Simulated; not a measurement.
# C5Si3 at 8 levels of theory: results, times and hardware

C5Si3 has 8 atoms, and is taken here as neutral and with spin multiplicity 5, which need not be its ground state. A run at the CCSD(T)/def2-SVP level (124 basis functions) finished in 44 s, on 4 threads of an Arm Neoverse V1, building on an earlier run. Every run below took under a minute.

Neighbour distances: Si–Si 2.49 Å, Si–C 1.82 to 2.25 Å, C–C 1.41 to 1.50 Å. Single points, computed with an electronic-structure code. Settings: unrestricted; no search from other starts; started from an earlier run. Each one ran with 4 threads of an Arm Neoverse V1.

| Method | Basis | Energy (hartree) | Correlation energy (hartree) | Wall time | Notes |
| --- | --- | --- | --- | --- | --- |
| LDA | def2-TZVP (266 functions) | −1053.56902 | – | 3.9 s |  |
| PBE-D4 | def2-TZVP (266 functions) | −1058.09029 | – | 8.0 s |  |
| r²SCAN-D4 | def2-TZVP (266 functions) | −1058.55414 | – | 19 s |  |
| B3LYP-D4 | def2-TZVP (266 functions) | −1058.79031 | – | 15 s |  |
| LC-ωPBE | def2-TZVP (266 functions) | −1058.23004 | – | 24 s |  |
| PBE0-D4 | def2-TZVP (266 functions) | −1058.14973 | – | 16 s |  |
| MP2 | def2-TZVP (266 functions) | −1056.83098 | −0.99970 | 16 s | 20 frozen orbitals |
| CCSD(T) | def2-SVP (124 functions) | −1056.24621 | −0.93181 | 44 s | 20 frozen orbitals |

No ratio to PBE-D4/def2-TZVP is drawn for the higher levels, because of different settings or a start from an earlier run. ⟨S²⟩ of the unrestricted determinant reaches 6.28, against 6.00 for a pure spin state. The T1 diagnostic reaches 0.050, so coupled cluster is less dependable here than usual.

The CCSD(T)/def2-SVP run was launched with `dft run in.yaml --threads 4 --pin off --events-out ev --progress --plain --max-ram 8704MiB`.

Times are wall-clock times, each measured once on a shared host, where other jobs can slow it. The program was a development build of December 2026, and later builds may differ in speed. The results hold for the settings shown, and need not be converged.
